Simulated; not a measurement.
# What PBEsol and HSE06 cost for LiSi17N24

The system is a supercell of composition LiSi17N24 with a charge of −3 per cell. A run at the HSE06 level (42 atoms, 1×1×1 shifted k mesh) finished in 4.6 s, on one NVIDIA GB200 GPU and 8 threads of an Arm Neoverse V2. Every run below took under ten seconds.

Cell: 42 atoms, edges of 7.625, 7.625 and 8.731 Å, angles of 90°, 90° and 120°, 10.47 Å³ per atom. Single point with forces, populations and analysis of states, computed with an electronic-structure code. Settings: plane waves to 420 eV with PAW; a 1×1×1 shifted k mesh; no spin polarisation; symmetry off. HSE06 took 4.6 s on one NVIDIA GB200 GPU and 8 threads of an Arm Neoverse V2. Result: gap 6.11 eV, largest force 0.382 eV/Å.

Starting cell: 42 atoms, edges of 7.625, 7.625 and 8.731 Å, angles of 90°, 90° and 120°, 10.47 Å³ per atom. Its atoms' positions may differ from those above. Relaxation of the atoms, computed with an electronic-structure code. Further output: populations. Settings: plane waves to 420 eV with PAW; a 1×1×1 shifted k mesh; no spin polarisation; symmetry off. PBEsol took 3.6 s on one NVIDIA GB200 GPU and 8 threads of an Arm Neoverse V2. Result: gap 4.57 eV.

The HSE06 run was launched with `dft run in.yaml --threads 8 --pin off --max-ram 118750MiB --runs-dir r --events-out ev --progress --plain --backend cuda --devices 0, --max-vram 170GiB`.

Each time is the wall time of a single run on a shared host, where other jobs can slow it. Other jobs may have used the GPU too. The times of the program are those of a development build of December 2026. Gaps lie between the cell's highest filled and lowest empty level on the k mesh. The 1×1×1 mesh is coarse, and a denser one would cost more. Results belong to these settings; their convergence is not shown here.
